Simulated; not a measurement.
# CH2AlO at 2 levels of theory: results, times and hardware

CH2AlO (SMILES [C]1[O][AlH2-]1) has 5 atoms, and is taken here with a charge of −1 and with spin multiplicity 3, which need not be its ground state. A run at the r²SCAN-D4/def2-SVPD level (83 basis functions) finished in 2.0 s, on 2 threads of an Arm Neoverse V1. Every run below took under ten seconds.

Neighbour distances: Al–O 1.77 Å, Al–C 1.90 Å, C–O 1.41 Å, Al–H 1.60 Å. Single points, run with an electronic-structure code. Settings: unrestricted. Each run used 2 threads of an Arm Neoverse V1.
- r²SCAN-D4 (def2-SVPD, 83 functions; no search from other starts): 2.0 s; energy −356.64363 hartree
- HF (STO-3G, 21 functions): 0.10 s; energy −351.15296 hartree

No cost ratio is given, since the runs differ in settings.

The r²SCAN-D4/def2-SVPD run was launched with `dft run input.yaml --threads 2 --pin off --max-ram 4350MiB --events-out events.jsonl --progress --plain --runs-dir runs`.

Times are wall-clock times, each measured once on a host shared with other jobs, which makes it rough. The program was a development build of December 2026, and later builds may differ in speed. Unless noted, its times include a search for a lower state from other starts. Results belong to these settings; their convergence is not shown here.
